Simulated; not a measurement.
# How long does CCSD(T) take for Zr3P3?

Zr3P3 has 6 atoms, and is taken here as neutral and with spin multiplicity 2. A run at the CCSD(T)/def2-SVP level (147 basis functions) took 5.2 min, on 4 threads of an Arm Neoverse V2, building on an earlier run. Every run below took under ten minutes.

Neighbour distances: Zr–Zr 2.73 to 3.15 Å, Zr–P 2.51 to 2.67 Å, P–P 2.28 Å. Single points, run with an electronic-structure code. Settings: unrestricted; no search from other starts; core potential; started from an earlier run. Each run used 4 threads of an Arm Neoverse V2.
- PBE-D4 (def2-TZVP, 231 functions; also forces): 14 s; energy −1164.94294 hartree, dipole 2.77 D
- r²SCAN-D4 (def2-TZVP, 231 functions): 1.7 min; energy −1165.32137 hartree
- B3LYP-D4 (def2-TZVP, 231 functions): 48 s; energy −1165.40918 hartree
- PBE0-D4 (def2-TZVP, 231 functions): 60 s; energy −1164.91476 hartree
- r²SCANh-D4 (def2-TZVP, 231 functions): 2.0 min; energy −1165.26177 hartree
- CCSD(T) (def2-SVP, 147 functions; 15 frozen orbitals): 5.2 min; energy −1162.62366 hartree, correlation energy −1.20193 hartree

No ratio to PBE-D4/def2-TZVP is drawn for the higher levels, since the runs differ in settings. ⟨S²⟩ of the unrestricted determinant reaches 2.25, against 0.75 for a pure spin state. The T1 diagnostic reaches 0.079, so coupled cluster is less dependable here than usual.

The CCSD(T)/def2-SVP run was launched with `dft run in.yaml --threads 4 --pin off --events-out ev --progress --plain --max-ram 4787MiB`.

Times are wall-clock times, each measured once on a shared host, where other jobs can slow it. The times of the program are those of a development build of December 2026. The results hold for the settings shown, and need not be converged.
